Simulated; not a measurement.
# Timings for C2H2FGaS: r²SCAN, CCSD(T) and more

C2H2FGaS has 7 atoms, and is taken here as neutral and with spin multiplicity 1. A run at the CCSD(T)/def2-SVP level (102 basis functions) took 27 s, on 1 thread of an Intel Xeon Platinum 8259CL (Cascade Lake). Every run below took under a minute.

Neighbour distances include: Ga–S 2.37 Å, C–S 1.77 Å, C–F 1.34 Å, C–C 1.35 Å. Single points, computed with an electronic-structure code. Each one ran with 1 thread of an Intel Xeon Platinum 8259CL (Cascade Lake).

| Method | Basis | Energy (hartree) | Correlation energy (hartree) | Wall time | Notes |
| --- | --- | --- | --- | --- | --- |
| MP2 | def2-TZVPP (211 functions) | −2498.14322 | −0.94022 | 18 s | 17 frozen orbitals |
| CCSD(T) | def2-SVP (102 functions) | −2497.41969 | −0.81882 | 27 s | 17 frozen orbitals |

No ratio is drawn from the two times, since the runs differ in settings.

Another geometry was used too. Neighbour distances include: Ga–S 2.39 Å, C–S 1.74 Å, C–F 1.35 Å, C–C 1.33 Å. Single point, computed with an electronic-structure code. Settings: def2-SVP (102 functions); no search from other starts. r²SCAN-D4 took 3.6 s on 1 thread of an Intel Xeon Platinum 8259CL (Cascade Lake). Result: energy −2499.67674 hartree, HOMO–LUMO gap 3.50 eV.

The CCSD(T)/def2-SVP run was launched with `dft run input.yaml --threads 1 --pin off --max-ram 2610MiB --events-out events.jsonl --progress --plain --runs-dir runs`.

Each time is the wall time of a single run on a shared host, where other jobs can slow it. The program was a development build of December 2026, and later builds may differ in speed. Unless noted, its times include a search for a lower state from other starts. Results belong to these settings; their convergence is not shown here.
